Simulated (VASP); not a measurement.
What PBE and r²SCAN cost for FeNiO2

The system is a crystal of composition FeNiO2. A run at the r²SCAN level (4 atoms, 10×10×10 k mesh) needed 5.4 min in VASP, with 1 MPI rank on an Intel Xeon.

Cell: 4 atoms, space group R-3m, edges of 2.787, 2.787 and 5.821 Å, angles of 90°, 103.8° and 60°, 9.41 Å³ per atom. Single point with forces and stress, computed with VASP 6.6.1. Settings: plane waves to 660 eV with PAW (Fe, Ni, O); a 10×10×10 k mesh; no spin polarisation. r²SCAN took 5.4 min with 1 MPI rank on an Intel Xeon. Result: no gap, pressure 5.8 GPa, largest force 2.705 eV/Å.

The forces show that the atoms are well away from equilibrium. The time of r²SCAN includes a first step with PBE, which took 1.7 min.

Another cell: 8 atoms, space group R-3m, edges of 2.827, 5.654 and 5.905 Å, angles of 90°, 103.8° and 60°, 9.82 Å³ per atom. Single point with forces, stress and populations, computed with VASP 6.6.1. Settings: plane waves to 600 eV with PAW (Fe, Ni, O); an 8×4×8 k mesh; spin-polarised; symmetry off. PBE+U (U = 4.34 eV on Fe) took 28 min with 1 MPI rank on an Intel Xeon (Emerald Rapids). Result: no gap, pressure 20.8 GPa, largest force 2.153 eV/Å, net moment 4.04 μB.

The forces show that the atoms are well away from equilibrium.

Each step of the r²SCAN run was launched with:
    mpirun -np 1 vasp_std > vasp.out

Each time is the wall time of a single run on a host shared with other jobs, which makes it rough. Results belong to these settings; their convergence is not shown here.
